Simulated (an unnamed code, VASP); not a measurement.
# How long does r²SCAN take for Cu3B?

The system is a crystal of composition Cu3B. A relaxation of cell and atoms at the r²SCAN level (16 atoms, 6×6×6 k mesh) finished in 1.7 min in the unnamed code, on 2 threads of an Arm Neoverse V1.

Starting cell: 16 atoms, space group Fm-3m, edges of 5.444 Å, angles of 90°, 10.08 Å³ per atom. Relaxation of cell and atoms, computed with the unnamed code. Settings: plane waves to 500 eV with PAW; a 6×6×6 k mesh; no spin polarisation. r²SCAN took 1.7 min on 2 threads of an Arm Neoverse V1. Result: relaxed volume 10.08 Å³/atom, no gap.

Starting cell: 4 atoms, space group Fm-3m, edges of 4.013 Å, angles of 60°, 11.43 Å³ per atom. Relaxation of cell and atoms, computed with VASP 6.6.1. Settings: plane waves to 600 eV with PAW (B, Cu); a 6×6×6 k mesh; no spin polarisation; PBE. Result: relaxed volume 10.46 Å³/atom, no gap.

The r²SCAN run was launched with `dft run input.yaml --threads 2 --pin off --max-ram 5120MiB --backend cpu --events-out ev --progress --plain --runs-dir out`.

Times are wall-clock times, each measured once on a shared host, where other jobs can slow it. The times of the unnamed code are those of a development build of December 2026. The results hold for the settings shown, and need not be converged.
